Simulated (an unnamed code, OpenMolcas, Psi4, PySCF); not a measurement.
# Timings for H2S2: PBE, CCSD(T) and more

H2S2 has 4 atoms, and is taken here with a charge of +1 and with spin multiplicity 2. A run at the CCSD(T)/def2-TZVPP level (112 basis functions) needed 54 s in the unnamed code, on 1 thread of an Arm Neoverse V2.

Neighbour distances: S–S 2.05 Å, S–H 1.35 Å. Single points, run with the unnamed code. Settings: unrestricted.

| Method | Basis | Energy (hartree) | Correlation energy (hartree) | Wall time | Hardware | Notes |
| --- | --- | --- | --- | --- | --- | --- |
| PBE | def2-TZVPP (112 functions) | −796.91113 | – | 11 s | 1 thread, Arm Neoverse V2 |  |
| SVWN5 | def2-TZVPP (112 functions) | −794.50174 | – | 6.0 s | 1 thread, Arm Neoverse V2 |  |
| r²SCAN | def2-TZVPP (112 functions) | −797.19211 | – | 32 s | 1 thread, Arm Neoverse V2 |  |
| HF | def2-TZVPP (112 functions) | −795.91926 | – | 11 s | 1 thread, Arm Neoverse V2 |  |
| B3LYP | def2-TZVPP (112 functions) | −797.28448 | – | 21 s | 1 thread, Arm Neoverse V2 |  |
| PBE0 | def2-TZVPP (112 functions) | −796.96778 | – | 15 s | 1 thread, Arm Neoverse V2 |  |
| ωB97M-V | def2-TZVPP (112 functions) | −797.19394 | – | 1.9 min | 1 thread, Arm Neoverse V2 |  |
| PBE-QIDH | def2-TZVPP (112 functions) | −796.78898 | – | 13 s | 1 thread, Arm Neoverse V2 | 10 frozen orbitals |
| MP2 | def2-TZVPP (112 functions) | −796.23763 | −0.31837 | 6.9 s | 1 thread, Arm Neoverse V2 | 10 frozen orbitals |
| RPA@PBE | def2-TZVPP (112 functions) | −796.48455 | −0.61265 | 19 s | 1 thread, Arm Neoverse V2 | 10 frozen orbitals |
| CCSD(T) | def2-TZVPP (112 functions) | −796.29608 | −0.37682 | 54 s | 1 thread, Arm Neoverse V2 | 10 frozen orbitals |
| CCSDT | STO-3G (20 functions) | −787.32934 | −0.07198 | 0.40 s | 1 thread, Intel Xeon 6975P-C (Granite Rapids) | 10 frozen orbitals |
| CCSDT(Q) | STO-3G (20 functions) | −787.32942 | −0.07206 | 0.52 s | 1 thread, Intel Xeon 6975P-C (Granite Rapids) | 10 frozen orbitals |
| full CI | STO-3G (20 functions) | −787.32938 | – | 0.32 s | 1 thread, Intel Xeon 6975P-C (Granite Rapids) | 10 frozen orbitals |

No ratio to PBE/def2-TZVPP is drawn for the higher levels, because of different hardware or settings or searches for a lower state. MP2/def2-TZVPP gives 84 % of the correlation energy of CCSD(T)/def2-TZVPP. The T1 diagnostic reaches 0.094, so coupled cluster is less dependable here than usual.

The geometry is the same as above. Single points, computed with Psi4 1.11. Settings: def2-TZVPP (112 functions); unrestricted.

| Method | Energy (hartree) | Correlation energy (hartree) | Hardware | Notes |
| --- | --- | --- | --- | --- |
| PBE | −796.91113 | – | 1 thread, Intel Xeon 6975P-C (Granite Rapids) | also forces |
| r²SCAN | −797.19214 | – | 1 thread, Intel Xeon 6975P-C (Granite Rapids) |  |
| HF | −795.90525 | – | 1 thread, AMD EPYC 7R43 (Zen 3) | also forces |
| ωB97M-V | −797.19394 | – | 1 thread, Intel Xeon Platinum 8259CL (Cascade Lake) |  |
| DSD-PBEP86 | −796.63388 | – | 1 thread, AMD EPYC 7R43 (Zen 3) | 10 frozen orbitals; density fitting for correlation |
| MP2 | −796.23623 | −0.33099 | 1 thread, AMD EPYC 7R43 (Zen 3) | 10 frozen orbitals |
| MP3 | −796.27269 | −0.36744 | 1 thread, AMD EPYC 7R43 (Zen 3) | 10 frozen orbitals |
| CCSD | −796.27691 | −0.37167 | 1 thread, AMD EPYC 7R43 (Zen 3) | 10 frozen orbitals |

MP2 gives 89 % of the correlation energy of CCSD.

The geometry is the same as above. Single points, computed with PySCF 2.14.0. Settings: unrestricted.

| Method | Basis | Energy (hartree) | Correlation energy (hartree) | Hardware | Notes |
| --- | --- | --- | --- | --- | --- |
| PBE | def2-TZVPP (112 functions) | −796.91113 | – | 1 thread, Arm Neoverse V2 |  |
| r²SCAN | def2-TZVPP (112 functions) | −797.19211 | – | 1 thread, Arm Neoverse V2 |  |
| PBE0 | def2-TZVPP (112 functions) | −796.96778 | – | 1 thread, Arm Neoverse V2 |  |
| B2PLYP | def2-TZVPP (112 functions) | −796.99037 | – | 1 thread, Arm Neoverse V2 | 10 frozen orbitals |
| MP2 | STO-3G (20 functions) | −787.29545 | −0.05921 | 1 thread, Arm Neoverse V1 | 10 frozen orbitals |
| CISD | STO-3G (20 functions) | −787.32144 | −0.08520 | 1 thread, Arm Neoverse V1 | 10 frozen orbitals |
| CCSD(T) | def2-TZVPP (112 functions) | −796.29612 | −0.39088 | 1 thread, Arm Neoverse V2 | 10 frozen orbitals |
| CCSDT | STO-3G (20 functions) | −787.32919 | −0.09295 | 1 thread, Arm Neoverse V1 | 10 frozen orbitals |

The T1 diagnostic reaches 0.049, so coupled cluster is less dependable here than usual.

The geometry is the same as above. Single points, computed with OpenMolcas 26.06. Settings: def2-TZVPP (112 functions); unrestricted. Each run used 1 thread of an Arm Neoverse V2.

| Method | Energy (hartree) |
| --- | --- |
| PBE | −796.91113 |
| r²SCAN | −797.19208 |
| HF | −795.90525 |
| B3LYP | −797.28448 |

The CCSD(T)/def2-TZVPP (unnamed code) run was launched with `dft run in.yaml --threads 1 --pin off --max-ram 3480MiB --events-out events.jsonl --progress --plain --runs-dir runs`.

Times are wall-clock times, each measured once on a shared host, where other jobs can slow it. The unnamed code was a development build of December 2026, and later builds may differ in speed. Unless noted, its times include a search for a lower state from other starts. Results belong to these settings; their convergence is not shown here.
